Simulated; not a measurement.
How long does r²SCAN take for CH2SSiSn?

CH2SSiSn (SMILES C=[Si]=[Sn]=[S]) has 6 atoms, and is taken here as neutral and with spin multiplicity 1. A run at the r²SCAN-D4/def2-SVP level (86 basis functions) needed 5.4 s, on 1 thread of an Intel Xeon at 2.5 GHz (Skylake/Cascade Lake). Every run below took under ten seconds.

Neighbour distances: Sn–S 2.27 Å, Sn–Si 2.70 Å, Si–C 1.76 Å, C–H 1.08 Å. Single points, run with an electronic-structure code. Each one ran with 1 thread of an Intel Xeon at 2.5 GHz (Skylake/Cascade Lake).

Method     Basis                    Energy (hartree)  Wall time  Notes
r²SCAN-D4  def2-SVP (86 functions)  −941.00595        5.4 s      no search from other starts; core potential
HF         STO-3G (52 functions)    −6680.47058       3.9 s

No cost ratio is given, since the runs differ in settings.

The r²SCAN-D4/def2-SVP run was launched with:
    dft run input.yaml --threads 1 --pin off --max-ram 2610MiB --events-out events.jsonl --progress --plain --runs-dir runs

Times are wall-clock times, each measured once on a host shared with other jobs, which makes it rough. The times of the program are those of a development build of December 2026. Unless noted, its times include a search for a lower state from other starts. Results belong to these settings; their convergence is not shown here.
